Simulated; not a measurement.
# C25: results and run times by method

The system is a supercell of composition C25 with a charge of +2 per cell. A run at the HSE06 level (25 atoms, 1×1×1 shifted k mesh) finished in 12 s, on one NVIDIA H100 GPU and 4 threads of an AMD EPYC 7R13 (Zen 3). Every run below took under a minute.

Cell: 25 atoms, edges of 5.026, 5.026 and 7.539 Å, angles of 60°, 5.39 Å³ per atom. Single points with forces, populations and analysis of states, run with an electronic-structure code. Settings: a 1×1×1 shifted k mesh; no spin polarisation; symmetry off.

| Method | Basis | Gap (eV) | Largest force (eV/Å) | Wall time | Hardware |
| --- | --- | --- | --- | --- | --- |
| r²SCAN | PAW, 500 eV | 2.62 | 1.091 | 3.0 s | 4 threads, AMD EPYC 7R13 (Zen 3) |
| HSE06 | PAW, 420 eV | – | 0.730 | 12 s | 1 × NVIDIA H100 + 4 threads, AMD EPYC 7R13 (Zen 3) |

No cost ratio is given, since the runs differ in hardware and settings. At one k point in this cell, the results of HSE06 may be off. The forces show that the atoms are well away from equilibrium.

The HSE06 run was launched with `dft run in.yaml --threads 4 --pin off --max-ram 42750MiB --runs-dir r --events-out ev --progress --plain --backend cuda --devices 0, --max-vram 37GiB`.

Each time is the wall time of a single run on a shared host, where other jobs can slow it. Other jobs may have used the GPU too. The program was a development build of December 2026, and later builds may differ in speed. Gaps lie between the cell's highest filled and lowest empty level on the k mesh. The 1×1×1 mesh is coarse, and a denser one would cost more. The results hold for the settings shown, and need not be converged.
